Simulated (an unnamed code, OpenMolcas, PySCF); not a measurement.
What PBE cost for C2

C2 has 2 atoms, and is taken here with a charge of +1 and with spin multiplicity 2. A run at the CCSD(T)/ma-def2-TZVP level (70 basis functions) finished in PySCF, on 1 thread of an Arm Neoverse V1.

Neighbour distances: C–C 1.30 Å. Single points, run with the unnamed code.

Method    Basis                       Energy (hartree)  Correlation energy (hartree)  Wall time  Hardware                   Notes
PBE       cc-pVTZ (60 functions)      −75.38620         –                             5.5 s      1 thread, Arm Neoverse V1  unrestricted
r²SCAN    cc-pVTZ (60 functions)      −75.44269         –                             14 s       1 thread, Arm Neoverse V1  unrestricted
HF        cc-pVTZ (60 functions)      −75.11732         –                             1.3 s      1 thread, Arm Neoverse V1  unrestricted
B3LYP     cc-pVTZ (60 functions)      −75.48487         –                             4.4 s      1 thread, Arm Neoverse V1  unrestricted
PBE0      cc-pVTZ (60 functions)      −75.38539         –                             4.2 s      1 thread, Arm Neoverse V1  unrestricted
ωB97M-V   cc-pVTZ (60 functions)      −75.45106         –                             16 s       1 thread, Arm Neoverse V1  unrestricted
B2PLYP    cc-pVTZ (60 functions)      −75.41402         –                             4.3 s      1 thread, Arm Neoverse V1  2 frozen orbitals; unrestricted
MP2       aug-cc-pVDZ (46 functions)  −75.17652         −0.16222                      1.8 s      1 thread, Arm Neoverse V1  no frozen orbitals; restricted open-shell
RPA@PBE   cc-pVTZ (60 functions)      −75.44898         −0.39145                      8.0 s      1 thread, Arm Neoverse V1  2 frozen orbitals; unrestricted
CCSDT(Q)  6-31G (18 functions)        −75.14459         −0.17508                      59 s       1 thread, Arm Neoverse N1  no frozen orbitals; restricted open-shell; no search from other starts; also forces

No ratio to PBE/cc-pVTZ is drawn for the higher levels, because of different hardware or settings or searches for a lower state. ⟨S²⟩ of the unrestricted determinant reaches 2.14, against 0.75 for a pure spin state. The T1 diagnostic reaches 0.091, so coupled cluster is less dependable here than usual.

Another geometry was used too. Neighbour distances: C–C 1.32 Å. Single points, run with PySCF 2.14.0 (with in-house routines). Settings: unrestricted. Hardware for each run: 1 thread of an Arm Neoverse V1.

Method       Basis                        Energy (hartree)  Correlation energy (hartree)  Notes
LDA          def2-TZVP (62 functions)     −74.74765         –                             density fitting
TPSS-D3(BJ)  def2-TZVP (62 functions)     −75.48672         –                             density fitting
HF           ma-def2-TZVP (70 functions)  −74.99946         –                             density fitting
PBE0-D3(BJ)  def2-TZVP (62 functions)     −75.35287         –                             density fitting
MP2          ma-def2-TZVP (70 functions)  −75.29014         −0.29066                      2 frozen orbitals
CCSD(T)      ma-def2-TZVP (70 functions)  −75.33267         −0.33319                      2 frozen orbitals

No ratio to LDA/def2-TZVP is drawn for the higher levels, because of different settings or a very short run. ⟨S²⟩ of the unrestricted determinant reaches 1.51, against 0.75 for a pure spin state. MP2/ma-def2-TZVP gives 87 % of the correlation energy of CCSD(T)/ma-def2-TZVP. The T1 diagnostic reaches 0.060, so coupled cluster is less dependable here than usual.

Another geometry was used too. Neighbour distances: C–C 1.25 Å. Single points, run with OpenMolcas 26.06. Settings: STO-3G (10 functions). Hardware for each run: 1 thread of an Intel Xeon 6975P-C (Granite Rapids).

Method   Energy (hartree)  Notes
PBE      −74.41935         unrestricted
r²SCAN   −74.46863         unrestricted
HF       −74.19472         unrestricted
PBE0     −74.41028         unrestricted
CCSD(T)  −74.30054         2 frozen orbitals; restricted open-shell

⟨S²⟩ of the unrestricted determinant reaches 2.08, against 0.75 for a pure spin state.

The CCSD(T)/STO-3G run was launched with:
    pymolcas calc.input > calc.log

Each time is the wall time of a single run on a host shared with other jobs, which makes it rough. The unnamed code was a development build of December 2026, and later builds may differ in speed. Unless noted, its times include a search for a lower state from other starts. The results hold for the settings shown, and need not be converged.
